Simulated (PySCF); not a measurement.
# What HF and PBE0 cost for CHCl3

CHCl3 has 5 atoms, and is taken here as neutral and with spin multiplicity 1. A run at the PBE0-D3(BJ)/ma-def2-TZVP level (164 basis functions) took 3.8 s in PySCF, on 1 thread of an Intel Xeon Platinum 8581C (Emerald Rapids). Every run below took under ten seconds.

Neighbour distances: C–Cl 1.73 Å, C–H 1.13 Å. No bond of normal length joins CHCl2 and Cl, which come within 2.14 Å. Single points, computed with PySCF 2.14.0 (with in-house routines). Settings: ma-def2-TZVP (164 functions); density fitting. Each run used 1 thread of an Intel Xeon Platinum 8581C (Emerald Rapids).
- HF: 1.5 s; energy −1416.84620 hartree, HOMO–LUMO gap 6.35 eV, dipole 12.06 D
- CAM-B3LYP-D3(BJ): 4.9 s; energy −1419.25293 hartree, HOMO–LUMO gap 3.36 eV, dipole 8.85 D
- PBE0-D3(BJ): 3.8 s; energy −1418.74224 hartree, HOMO–LUMO gap 1.50 eV, dipole 7.83 D

No ratio to HF is drawn for CAM-B3LYP-D3(BJ) or PBE0-D3(BJ), because of a very short run.

Times are wall-clock times, each measured once on a host shared with other jobs, which makes it rough. Results belong to these settings; their convergence is not shown here.
